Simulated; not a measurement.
# The cost of calculations on InAlSbHO

InAlSbHO has 5 atoms, and is taken here as neutral and with spin multiplicity 1. A run at the r²SCAN-D4/def2-SVP level (89 basis functions) finished in 3.9 s, on 1 thread of an Arm Neoverse V1. Every run below took under ten seconds.

Neighbour distances include: In–Sb 3.10 Å, Al–Sb 2.85 Å, Sb–O 2.52 Å, In–O 2.16 Å. Single points, run with an electronic-structure code. Each run used 1 thread of an Arm Neoverse V1.

| Method | Basis | Energy (hartree) | HOMO–LUMO gap (eV) | Wall time | Notes |
| --- | --- | --- | --- | --- | --- |
| r²SCAN-D4 | def2-SVP (89 functions) | −748.65928 | 1.23 | 3.9 s | no search from other starts; core potential |
| HF | STO-3G (69 functions) | −12247.65121 | – | 3.3 s |  |

No ratio is drawn from the two times, since the runs differ in settings.

The r²SCAN-D4/def2-SVP run was launched with `dft run input.yaml --threads 1 --pin off --max-ram 2610MiB --events-out events.jsonl --progress --plain --runs-dir runs`.

Each time is the wall time of a single run on a shared host, where other jobs can slow it. The program was a development build of December 2026, and later builds may differ in speed. Unless noted, its times include a search for a lower state from other starts. Results belong to these settings; their convergence is not shown here.
